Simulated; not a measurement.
# Timings for BeGaH3: PBE and r²SCAN

The system is a crystal of composition BeGaH3. A run at the r²SCAN level (5 atoms, 6×6×6 k mesh) needed 8.5 s, on 1 thread of an Intel Xeon Platinum 8488C (Sapphire Rapids). Every run below took under a minute.

Starting cell: 5 atoms, space group P31m, edges of 4.520, 4.520 and 4.277 Å, angles of 90°, 90° and 120°, 15.14 Å³ per atom. Relaxation of cell and atoms, computed with an electronic-structure code. Settings: plane waves to 420 eV with PAW; a 6×6×4 k mesh; no spin polarisation. PBE took 13 s on 1 thread of an Intel Xeon Platinum 8488C (Sapphire Rapids). Result: relaxed volume 18.10 Å³/atom, gap 3.26 eV.

Another cell: 5 atoms, space group P31m, edges of 5.381, 5.381 and 4.258 Å, angles of 90°, 90° and 120°, 21.35 Å³ per atom. Single point with forces and stress, run with an electronic-structure code. Settings: plane waves to 500 eV with PAW; a 6×6×6 k mesh; no spin polarisation. r²SCAN took 8.5 s on 1 thread of an Intel Xeon Platinum 8488C (Sapphire Rapids). Result: gap 3.86 eV, pressure −0.7 GPa, largest force 0.367 eV/Å.

The r²SCAN run was launched with `dft run input.yaml --threads 1 --pin off --max-ram 2560MiB --backend cpu --events-out ev --progress --plain --runs-dir out`.

Times are wall-clock times, each measured once on a host shared with other jobs, which makes it rough. The program was a development build of December 2026, and later builds may differ in speed. Gaps are read on the k mesh, which can miss the band edges. Results belong to these settings; their convergence is not shown here.
